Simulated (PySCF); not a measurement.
# EuB3NH15 at 2 levels of theory: results, times and hardware

EuB3NH15 has 20 atoms, and is taken here with a charge of −1 and with spin multiplicity 1. A run at the ωB97X level (162 basis functions) needed 67 s in PySCF, on 4 threads of an Arm Neoverse V2, building on an earlier run.

Neighbour distances include: Eu–N 2.69 Å, Eu–B 2.73 to 2.74 Å, Eu–H 2.55 to 2.59 Å, N–H 1.02 Å. Single points with forces, run with PySCF 2.14.0. Settings: Eu lcecp-0-SVP with ECP53, B def2-SVP, H def2-SVP, N def2-SVP (162 functions); density fitting; 7 f electrons in the core, outside the multiplicity; started from an earlier run. Hardware for each run: 4 threads of an Arm Neoverse V2.
- r²SCAN: 17 s; energy −167.64505 hartree, HOMO–LUMO gap 6.14 eV
- ωB97X: 67 s; energy −167.71189 hartree, HOMO–LUMO gap 11.10 eV

No cost ratio is given, because of a start from an earlier run.

The ωB97X run was launched with `OMP_NUM_THREADS=4 python run.py`.

Each time is the wall time of a single run on a host shared with other jobs, which makes it rough. Results belong to these settings; their convergence is not shown here.
